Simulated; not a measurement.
# What PBEsol and ωB97X cost for InBH3OF

InBH3OF has 7 atoms, and is taken here with a charge of +1 and with spin multiplicity 2. A run at the ωB97X/STO-3G level (45 basis functions) needed 44 s, on 2 threads of an Arm Neoverse N1. Every run below took under a minute.

Neighbour distances include: In–O 2.07 Å, In–B 2.76 Å, B–F 1.39 Å, B–O 1.31 Å. Single points, run with an electronic-structure code. Settings: unrestricted. Hardware for each run: 2 threads of an Arm Neoverse N1.

| Method | Basis | Energy (hartree) | Wall time | Notes |
| --- | --- | --- | --- | --- |
| PBEsol-D3(BJ) | def2-mTZVPP (118 functions) | −390.53622 | 17 s | core potential |
| ωB97X | STO-3G (45 functions) | −5883.75473 | 44 s | also forces |

No cost ratio is given, since the runs differ in settings.

The ωB97X/STO-3G run was launched with `dft run in.yaml --threads 2 --pin off --events-out ev --progress --plain --max-ram 4352MiB`.

Each time is the wall time of a single run on a shared host, where other jobs can slow it. The times of the program are those of a development build of December 2026. Unless noted, its times include a search for a lower state from other starts. The results hold for the settings shown, and need not be converged.
